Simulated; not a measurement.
# The cost of calculations on InAlH4

InAlH4 has 6 atoms, and is taken here as neutral and with spin multiplicity 1. A run at the CCSD(T)/def2-TZVPP level (148 basis functions) finished in 14 s, on 2 threads of an Arm Neoverse V1. Every run below took under a minute.

Neighbour distances: In–Al 2.69 Å, Al–H 1.58 to 1.67 Å. Single points, run with an electronic-structure code. Settings: core potential. Each one ran with 2 threads of an Arm Neoverse V1.

| Method | Basis | Energy (hartree) | Correlation energy (hartree) | HOMO–LUMO gap (eV) | Dipole (D) | Wall time | Notes |
| --- | --- | --- | --- | --- | --- | --- | --- |
| PBE0 | def2-TZVPD (135 functions) | −434.85582 | – | 6.04 | 1.92 | 2.8 s | also forces |
| CCSD(T) | def2-TZVPP (148 functions) | −433.88330 | −0.42433 | – | – | 14 s | 9 frozen orbitals |

No cost ratio is given, since the runs differ in settings.

Another geometry was used too. Neighbour distances: In–Al 2.82 Å, Al–H 1.55 to 1.68 Å. Single point, run with an electronic-structure code. Settings: def2-SVP (64 functions); no search from other starts; core potential. r²SCAN-D4 took 1.1 s on 2 threads of an Arm Neoverse V1. Result: energy −434.91848 hartree.

The CCSD(T)/def2-TZVPP run was launched with `dft run input.yaml --threads 2 --pin off --max-ram 4350MiB --events-out events.jsonl --progress --plain --runs-dir runs`.

Times are wall-clock times, each measured once on a host shared with other jobs, which makes it rough. The program was a development build of December 2026, and later builds may differ in speed. Unless noted, its times include a search for a lower state from other starts. The results hold for the settings shown, and need not be converged.
